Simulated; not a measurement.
# The cost of calculations on Mg2Zn3

Mg2Zn3 has 5 atoms, and is taken here with a charge of −1 and with spin multiplicity 2. A run at the CCSD(T)/def2-SVPD level (144 basis functions) needed 1.9 min, on 4 threads of an Intel Xeon Platinum 8488C (Sapphire Rapids), building on an earlier run. Every run below took under five minutes.

Neighbour distances: Zn–Zn 2.45 to 2.50 Å, Mg–Zn 2.81 to 2.94 Å, Mg–Mg 3.16 Å. Single points, run with an electronic-structure code. Settings: unrestricted; no search from other starts; started from an earlier run. Each one ran with 4 threads of an Intel Xeon Platinum 8488C (Sapphire Rapids).

| Method | Basis | Energy (hartree) | Correlation energy (hartree) | Wall time | Notes |
| --- | --- | --- | --- | --- | --- |
| BLYP | def2-TZVPD (223 functions) | −5738.66616 | – | 12 s |  |
| PBE | def2-TZVPD (223 functions) | −5737.36229 | – | 6.5 s | also forces |
| r²SCAN | def2-TZVPD (223 functions) | −5738.29516 | – | 29 s |  |
| HF | def2-TZVPD (223 functions) | −5732.59717 | – | 13 s |  |
| PBE0 | def2-TZVPD (223 functions) | −5737.43292 | – | 15 s |  |
| PBE-QIDH | def2-TZVPD (223 functions) | −5736.51153 | – | 27 s | 29 frozen orbitals |
| MP2 | def2-TZVPD (223 functions) | −5734.27243 | −1.67526 | 15 s | 29 frozen orbitals |
| CCSD(T) | def2-SVPD (144 functions) | −5732.74496 | −1.01432 | 1.9 min | 29 frozen orbitals |

No ratio to PBE/def2-TZVPD is drawn for the higher levels, since the runs differ in settings. The highest filled level lies above zero in at least one run, where the extra charge is then held only by the finite basis. ⟨S²⟩ of the unrestricted determinant reaches 1.64, against 0.75 for a pure spin state. The T1 diagnostic reaches 0.045, so coupled cluster is less dependable here than usual.

The CCSD(T)/def2-SVPD run was launched with `dft run in.yaml --threads 4 --pin off --events-out ev --progress --plain --max-ram 4787MiB`.

Times are wall-clock times, each measured once on a shared host, where other jobs can slow it. The times of the program are those of a development build of December 2026. The results hold for the settings shown, and need not be converged.
